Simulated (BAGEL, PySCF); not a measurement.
# The cost of calculations on Si2H5O2

Si2H5O2 has 9 atoms, and is taken here with a charge of +1 and with spin multiplicity 1. A run at the MP2/aug-cc-pVDZ level (145 basis functions) took 6.6 s in PySCF, on 1 thread of an AMD EPYC 9R45 (Zen 5).

Neighbour distances: Si–Si 2.33 Å, Si–O 1.65 Å, Si–H 1.48 to 1.49 Å, O–H 0.96 Å. Single points, computed with BAGEL 1.2.2. Settings: cc-pVDZ (89 functions); density fitting with qzvpp-jkfit. Each run used 1 thread of an Arm Neoverse V1.

| Method | Energy (hartree) | HOMO–LUMO gap (eV) | Wall time |
| --- | --- | --- | --- |
| HF | −730.26349 | 10.02 | 1.4 s |
| B3LYP | −732.20705 | 3.01 | 8.4 s |
| PBE0 | −731.76135 | 3.44 | 8.1 s |

No ratio to HF is drawn for B3LYP or PBE0, because of a very short run.

The geometry is the same as above. Single point, computed with PySCF 2.14.0. Settings: aug-cc-pVDZ (145 functions). MP2 (6 frozen orbitals) took 6.6 s on 1 thread of an AMD EPYC 9R45 (Zen 5). Result: energy −730.88745 hartree, correlation energy −0.59935 hartree.

The MP2/aug-cc-pVDZ run was launched with `OMP_NUM_THREADS=1 python job.py`.

Times are wall-clock times, each measured once on a host shared with other jobs, which makes it rough. The results hold for the settings shown, and need not be converged.
